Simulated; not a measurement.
# How long does CCSD(T) take for C2H5AlSi?

C2H5AlSi (SMILES C=C=[SiH][AlH2]) has 9 atoms, and is taken here as neutral and with spin multiplicity 1. A run at the CCSD(T)/def2-TZVPP level (216 basis functions) finished in 71 s, on 2 threads of an Arm Neoverse V1. Every run below took under five minutes.

Neighbour distances include: Al–Si 2.39 Å, Si–C 1.71 Å, C–C 1.30 Å, Si–H 1.48 Å. Single points, run with an electronic-structure code. Settings: def2-TZVPP (216 functions). Each one ran with 2 threads of an Arm Neoverse V1.
- PBE-D4: 2.6 s; energy −610.69665 hartree
- r²SCAN-D4: 5.5 s; energy −610.98167 hartree
- B3LYP-D4: 3.6 s; energy −611.14724 hartree
- PBE0-D4: 3.9 s; energy −610.75021 hartree, HOMO–LUMO gap 3.95 eV
- ωB97M-V: 12 s; energy −610.99742 hartree
- CCSD(T) (12 frozen orbitals): 71 s; energy −610.02125 hartree, correlation energy −0.58486 hartree

At the same numerical settings on the same kind of machine, r²SCAN-D4 took about 2.1 times as long as PBE-D4, ωB97M-V about 4.6 times and CCSD(T) about 27 times.

The CCSD(T) run was launched with `dft run in.yaml --threads 2 --pin off --events-out ev --progress --plain --max-ram 4352MiB`.

Each time is the wall time of a single run on a shared host, where other jobs can slow it. The program was a development build of December 2026, and later builds may differ in speed. Unless noted, its times include a search for a lower state from other starts. Results belong to these settings; their convergence is not shown here.
